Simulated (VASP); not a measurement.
The cost of calculations on CrCoPt2

The system is a crystal of composition CrCoPt2. A run at the r²SCAN level (4 atoms, 8×8×8 k mesh) needed 38 min in VASP, with 1 MPI rank on an Intel Xeon.

Cell: 4 atoms, space group P4/mmm, edges of 3.819, 3.819 and 3.746 Å, angles of 90°, 13.66 Å³ per atom. Single points with forces, stress and populations, run with VASP 6.6.1. Settings: spin-polarised.

Method  Basis                        k mesh    Gap (eV)  Pressure (GPa)  Net moment (μB)  Wall time  Hardware
PBEsol  PAW (Co, Cr_pv, Pt), 520 eV  10×10×10  none      −7.2            1.18             4.8 min    1 MPI rank, Intel Xeon Platinum 8488C (Sapphire Rapids)
r²SCAN  PAW (Co, Cr_pv, Pt), 660 eV  8×8×8     none      −1.4            3.03             38 min     1 MPI rank, Intel Xeon

No ratio is drawn from the two times, since the runs differ in hardware and settings. The time of r²SCAN includes a first step with PBE, which took 19 min.

Each step of the r²SCAN run was launched with:
    mpirun -np 1 vasp_std > vasp.out

Each time is the wall time of a single run on a shared host, where other jobs can slow it. Results belong to these settings; their convergence is not shown here.
